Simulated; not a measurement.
# C3H4BrF3Si: results and run times by method

C3H4BrF3Si (SMILES FC1C[SiH](F)C1(F)Br) has 12 atoms, and is taken here as neutral and with spin multiplicity 1. A run at the CCSD(T)/def2-SVP level (154 basis functions) needed 61 s, on 4 threads of an Arm Neoverse V1.

Neighbour distances include: C–Br 2.00 Å, Si–F 1.63 Å, Si–C 1.90 to 1.92 Å, C–F 1.34 to 1.38 Å. Single points, computed with an electronic-structure code. Each one ran with 4 threads of an Arm Neoverse V1.
- MP2 (def2-TZVPP, 332 functions; 20 frozen orbitals): 11 s; energy −3277.44284 hartree, correlation energy −1.62979 hartree
- CCSD(T) (def2-SVP, 154 functions; 20 frozen orbitals): 61 s; energy −3276.23053 hartree, correlation energy −1.35319 hartree

No ratio is drawn from the two times, since the runs differ in settings.

Another geometry was used too. Neighbour distances include: C–Br 1.98 Å, Si–F 1.60 Å, Si–C 1.91 to 1.94 Å, C–F 1.35 to 1.37 Å. Single point, computed with an electronic-structure code. Settings: def2-SVP (154 functions); no search from other starts. r²SCAN-D4 took 2.4 s on 4 threads of an Arm Neoverse V1. Result: energy −3278.98142 hartree.

The CCSD(T)/def2-SVP run was launched with `dft run input.yaml --threads 4 --pin off --max-ram 7830MiB --events-out events.jsonl --progress --plain --runs-dir runs`.

Each time is the wall time of a single run on a host shared with other jobs, which makes it rough. The times of the program are those of a development build of December 2026. Unless noted, its times include a search for a lower state from other starts. The results hold for the settings shown, and need not be converged.
